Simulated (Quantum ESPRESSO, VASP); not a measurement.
# What PBE and r²SCAN cost for YTi

The system is a crystal of composition YTi. A relaxation of cell and atoms at the r²SCAN level (2 atoms, 11×11×11 k mesh) took 8.1 min in VASP, with 1 MPI rank on an Intel Xeon.

Starting cell: 2 atoms, space group Pm-3m, edges of 3.760 Å, angles of 90°, 26.58 Å³ per atom. Relaxation of cell and atoms, computed with VASP 6.6.1. Settings: plane waves to 550 eV with PAW (Ti_sv, Y_sv); an 11×11×11 k mesh; no spin polarisation. r²SCAN took 8.1 min with 1 MPI rank on an Intel Xeon. Result: relaxed volume 24.37 Å³/atom, no gap.

The time of r²SCAN includes a first relaxation with PBE, which took 72 s.

Another cell: 2 atoms, space group Pm-3m, edges of 3.567 Å, angles of 90°, 22.69 Å³ per atom. Single point with stress, computed with Quantum ESPRESSO 7.5. Settings: plane waves to 748 eV with SSSP 1.3 efficiency PBE; an 8×8×8 k mesh; no spin polarisation. Result: no gap, pressure 3.6 GPa.

Each step of the r²SCAN run was launched with `mpirun -np 1 vasp_std > vasp.out`.

Each time is the wall time of a single run on a shared host, where other jobs can slow it. The results hold for the settings shown, and need not be converged.
